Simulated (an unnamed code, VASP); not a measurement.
# Rb3HSe2O8: results and run times by method

The system is a periodic cell of composition Rb3HSe2O8. A run at the r²SCAN level (28 atoms, 4×4×2 k mesh) took 5.9 min in VASP, on one NVIDIA H100 GPU and 4 MPI ranks on an AMD EPYC 7R13 (Zen 3).

Cell: 28 atoms, space group C2/c, edges of 8.236, 8.236 and 10.402 Å, angles of 101.9°, 101.9° and 43.1°, 16.78 Å³ per atom. Single point with forces, stress and field gradients, run with VASP 6.6.1. Settings: plane waves to 580 eV with PAW (H, O, Rb_sv, Se); a 4×4×2 k mesh; no spin polarisation. r²SCAN took 5.9 min on one NVIDIA H100 GPU and 4 MPI ranks on an AMD EPYC 7R13 (Zen 3). Result: gap 4.46 eV, pressure −0.7 GPa, largest force 0.434 eV/Å.

The time of r²SCAN includes a first step with PBE, which took 2.7 min. A busy host probably lengthened the run of r²SCAN.

Starting cell: 28 atoms, space group C2/c, edges of 8.236, 8.236 and 10.402 Å, angles of 101.9°, 101.9° and 43.1°, 16.78 Å³ per atom. Relaxation of the atoms, computed with the unnamed code. Further output: populations and field gradients. Settings: plane waves to 420 eV with PAW; a 4×4×2 k mesh; no spin polarisation. PBE result: gap 3.86 eV.

Each step of the r²SCAN run was launched with `mpirun -np 4 vasp_std > vasp.out`.

Times are wall-clock times, each measured once on a host shared with other jobs, which makes it rough. Other jobs may have used the GPU too. Gaps are read on the k mesh, which can miss the band edges. Results belong to these settings; their convergence is not shown here.
